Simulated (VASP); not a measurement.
The cost of calculations on LiB3

The system is a crystal of composition LiB3. A run at the r²SCAN level (8 atoms, 5×5×5 k mesh) finished in 2.4 min in VASP, with 1 MPI rank on an Intel Xeon Platinum 8488C (Sapphire Rapids). Every run below took under ten minutes.

Cell: 8 atoms, space group P4/mmm, edges of 4.122, 4.122 and 4.359 Å, angles of 90°, 9.26 Å³ per atom. Single points with forces and stress, computed with VASP 6.6.1.

Method      Basis                   k mesh  Gap (eV)  Pressure (GPa)  Largest force (eV/Å)  Wall time  Hardware                                                 Notes
PBE         PAW (B, Li_sv), 520 eV  7×7×6   0.13      –               0.103                 68 s       1 MPI rank, Intel Xeon Platinum 8375C (Ice Lake)         no spin polarisation; also fields on a grid
PBEsol+SOC  PAW (B, Li_sv), 750 eV  6×6×5   –         −1.5            0.079                 5.1 min    1 MPI rank, Intel Xeon                                   noncollinear spin; also populations
r²SCAN      PAW (B, Li_sv), 830 eV  5×5×5   0.31      −1.3            0.049                 2.4 min    1 MPI rank, Intel Xeon Platinum 8488C (Sapphire Rapids)  no spin polarisation

No ratio to PBE is drawn for r²SCAN, since the runs differ in hardware and settings. The time of r²SCAN includes a first step with PBE, which took 30 s.

Each step of the r²SCAN run was launched with:
    mpirun -np 1 vasp_std > vasp.out

Each time is the wall time of a single run on a host shared with other jobs, which makes it rough. Gaps are read on the k mesh, which can miss the band edges. The results hold for the settings shown, and need not be converged.
